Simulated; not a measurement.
# C2H6Al2Cl4: results and run times by method

C2H6Al2Cl4 has 14 atoms, and is taken here as neutral and with spin multiplicity 1. A run at the CCSD(T)/def2-SVP level (166 basis functions) needed 43 s, on 4 threads of an Arm Neoverse V1, building on an earlier run. Every run below took under a minute.

Neighbour distances: Al–Cl 2.12 Å, Al–Al 2.56 Å, Al–C 2.11 Å, C–H 1.11 to 1.12 Å. Single points, computed with an electronic-structure code. Settings: no search from other starts. Each one ran with 4 threads of an Arm Neoverse V1.

| Method | Basis | Energy (hartree) | Correlation energy (hartree) | HOMO–LUMO gap (eV) | Dipole (D) | Wall time | Notes |
| --- | --- | --- | --- | --- | --- | --- | --- |
| PBE-D4 | def2-TZVP (320 functions) | −2404.78650 | – | 6.57 | 0.22 | 6.5 s | started from an earlier run; also forces |
| r²SCAN-D4 | def2-TZVP (320 functions) | −2405.70827 | – | 7.33 | – | 11 s | started from an earlier run |
| HF | 6-31G (108 functions) | −2401.09670 | – | 15.19 | – | 1.0 s |  |
| CAM-B3LYP-D4 | def2-TZVP (320 functions) | −2405.94503 | – | 11.25 | – | 14 s | started from an earlier run |
| HSE06-D4 | def2-TZVP (320 functions) | −2404.95186 | – | 8.09 | – | 13 s | started from an earlier run |
| PBE0-D4 | def2-TZVP (320 functions) | −2405.00060 | – | 8.86 | – | 13 s | started from an earlier run |
| B2GP-PLYP | def2-mTZVP (188 functions) | −2404.62828 | – | – | – | 17 s | 32 frozen orbitals; also forces |
| MP2 | def2-TZVP (320 functions) | −2402.73634 | −1.25019 | – | – | 12 s | 32 frozen orbitals; started from an earlier run |
| RPA@PBE | def2-TZVP (320 functions) | −2403.47172 | −2.07579 | – | – | 14 s | 32 frozen orbitals; started from an earlier run |
| CCSD(T) | def2-SVP (166 functions) | −2401.67191 | −1.06517 | – | – | 43 s | 32 frozen orbitals; started from an earlier run |

No ratio to PBE-D4/def2-TZVP is drawn for the higher levels, since the runs differ in settings.

The CCSD(T)/def2-SVP run was launched with `dft run in.yaml --threads 4 --pin off --events-out ev --progress --plain --max-ram 4787MiB`.

Each time is the wall time of a single run on a host shared with other jobs, which makes it rough. The times of the program are those of a development build of December 2026. The results hold for the settings shown, and need not be converged.
